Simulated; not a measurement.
# Timings for C2H5ClOSSi: PBE, CCSD(T) and more

C2H5ClOSSi (SMILES C[SiH](Cl)OC=S) has 11 atoms, and is taken here as neutral and with spin multiplicity 1. A run at the CCSD(T)/def2-TZVPP level (289 basis functions) took 3.0 min, on 4 threads of an Intel Xeon Platinum 8488C (Sapphire Rapids). Every run below took under five minutes.

Neighbour distances include: Si–Cl 2.05 Å, Si–O 1.67 Å, C–S 1.61 Å, Si–C 1.84 Å. Single points, computed with an electronic-structure code. Hardware for each run: 4 threads of an Intel Xeon Platinum 8488C (Sapphire Rapids).

| Method | Basis | Energy (hartree) | Correlation energy (hartree) | HOMO–LUMO gap (eV) | Dipole (D) | Wall time | Notes |
| --- | --- | --- | --- | --- | --- | --- | --- |
| PBE-D4 | def2-TZVPP (289 functions) | −1301.83898 | – | 2.79 | 3.40 | 2.5 s | also forces |
| r²SCAN-D4 | def2-TZVPP (289 functions) | −1302.36016 | – | 3.15 | 3.50 | 4.0 s | also forces |
| PBE0-D4 | def2-TZVPP (289 functions) | −1301.94200 | – | 4.95 | – | 3.6 s |  |
| ωB97M-V | def2-TZVPP (289 functions) | −1302.40080 | – | 9.33 | 3.36 | 11 s | also forces |
| ωB97X-V | def2-TZVPP (289 functions) | −1302.29810 | – | 9.54 | – | 7.5 s |  |
| B2PLYP | def2-TZVPP (289 functions) | −1302.02759 | – | – | – | 6.5 s | 18 frozen orbitals |
| MP2 | def2-QZVPP (531 functions) | −1300.83477 | −1.12638 | – | – | 28 s | 18 frozen orbitals |
| CCSD(T) | def2-TZVPP (289 functions) | −1300.81418 | −1.14623 | – | – | 3.0 min | 18 frozen orbitals |

With matching settings and hardware, r²SCAN-D4/def2-TZVPP took about 1.6 times as long as PBE-D4/def2-TZVPP, and ωB97M-V/def2-TZVPP about 4.2 times. No ratio to PBE-D4/def2-TZVPP is drawn for the other higher levels, since the runs differ in settings.

The CCSD(T)/def2-TZVPP run was launched with `dft run in.yaml --threads 4 --pin off --events-out ev --progress --plain --max-ram 10444MiB`.

Times are wall-clock times, each measured once on a host shared with other jobs, which makes it rough. The program was a development build of December 2026, and later builds may differ in speed. Unless noted, its times include a search for a lower state from other starts. The results hold for the settings shown, and need not be converged.
